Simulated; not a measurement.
CH9GaSeSi2Te at 11 levels of theory: results, times and hardware

CH9GaSeSi2Te has 15 atoms, and is taken here as neutral and with spin multiplicity 1. A run at the CCSD(T)/def2-TZVPP level (387 basis functions) took 19 s, on one NVIDIA H100 GPU and 4 threads of an AMD EPYC 7R13 (Zen 3). Every run below took under a minute.

Neighbour distances include: Ga–Te 2.93 Å, Si–Te 2.62 Å, Si–Se 2.26 to 2.29 Å, Ga–Si 2.37 Å. Single points, run with an electronic-structure code. Settings: core potential. Hardware for each run: one NVIDIA H100 GPU and 4 threads of an AMD EPYC 7R13 (Zen 3).

Method     Basis                       Energy (hartree)  Correlation energy (hartree)  HOMO–LUMO gap (eV)  Dipole (D)  Wall time  Notes
LDA        def2-TZVPP (387 functions)  −5207.48119       –                             3.61                –           8.0 s
BLYP-D4    def2-TZVPP (387 functions)  −5217.09662       –                             3.62                –           6.5 s
B97M-V     def2-TZVPP (387 functions)  −5216.09830       –                             4.03                –           7.5 s
r²SCAN-D4  def2-TZVPP (387 functions)  −5217.06928       –                             4.03                1.28        7.5 s      also forces
HSE06-D4   def2-TZVPP (387 functions)  −5216.23754       –                             4.59                –           9.0 s
PBE0-D4    def2-TZVPP (387 functions)  −5216.25374       –                             5.33                –           4.5 s
ωB97X-V    def2-TZVPP (387 functions)  −5216.53863       –                             9.24                –           9.0 s
PBE-QIDH   def2-TZVPP (387 functions)  −5215.24346       –                             –                   –           7.0 s      33 frozen orbitals
MP2        def2-QZVPP (727 functions)  −5213.43865       −2.15573                      –                   –           9.1 s      33 frozen orbitals
RPA@PBE    def2-TZVPP (387 functions)  −5213.24297       −2.17697                      –                   –           6.0 s      33 frozen orbitals
CCSD(T)    def2-TZVPP (387 functions)  −5212.66668       −1.49234                      –                   –           19 s       33 frozen orbitals

No ratio to LDA/def2-TZVPP is drawn for the higher levels, because of different settings or a GPU on a shared host.

The CCSD(T)/def2-TZVPP run was launched with:
    dft run in.yaml --threads 4 --pin off --events-out ev --progress --plain --max-ram 66560MiB --backend cuda --devices 0, --max-vram 37GiB

Each time is the wall time of a single run on a host shared with other jobs, which makes it rough. Other jobs may have used the GPU too. The program was a development build of December 2026, and later builds may differ in speed. Unless noted, its times include a search for a lower state from other starts. Results belong to these settings; their convergence is not shown here.
